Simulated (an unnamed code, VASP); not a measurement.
# Li33Cl32 at 3 levels of theory: results, times and hardware

The system is a supercell of composition Li33Cl32. A run at the HSE06 level (65 atoms, 1×1×1 shifted k mesh) finished in 36 s in the unnamed code, on one NVIDIA GB300 GPU and 8 threads of an Arm Neoverse V2.

Cell: 65 atoms, edges of 10.133 Å, angles of 90°, 16.01 Å³ per atom. Single points with forces, populations and analysis of states, computed with the unnamed code. Settings: a 1×1×1 shifted k mesh; spin-polarised; symmetry off. Each run used one NVIDIA GB300 GPU and 8 threads of an Arm Neoverse V2.

| Method | Basis | Gap (eV) | Largest force (eV/Å) | Net moment (μB) | Wall time |
| --- | --- | --- | --- | --- | --- |
| r²SCAN | PAW, 500 eV | 1.51 | 0.064 | 1.00 | 8.8 s |
| HSE06 | PAW, 420 eV | – | 0.026 | – | 36 s |

No cost ratio is given, since the runs differ in settings. At one k point in this cell, the results of HSE06 may be off.

The cell is the same as above. Single points with forces, stress and populations, computed with VASP 6.6.1. Settings: a 1×1×1 shifted k mesh; spin-polarised; symmetry off. Each one ran with 4 MPI ranks on an Intel Xeon Platinum 8488C (Sapphire Rapids).

| Method | Basis | Gap (eV) | Pressure (GPa) | Largest force (eV/Å) | Net moment (μB) | Notes |
| --- | --- | --- | --- | --- | --- | --- |
| PBEsol | PAW (Cl, Li_sv), 650 eV | 0.92 | 1.0 | 0.011 | 1.00 | also fields on a grid |
| r²SCAN | PAW (Cl, Li_sv), 720 eV | 1.50 | 1.7 | 0.045 | 1.00 |  |

The HSE06 run was launched with `dft run in.yaml --threads 8 --pin off --max-ram 118750MiB --runs-dir r --events-out ev --progress --plain --backend cuda --devices 0,`.

Times are wall-clock times, each measured once on a host shared with other jobs, which makes it rough. Other jobs may have used the GPU too. The times of the unnamed code are those of a development build of December 2026. With spin, its times can include a search for a lower state. Gaps lie between the cell's highest filled and lowest empty level on the k mesh. The results hold for the settings shown, and need not be converged.
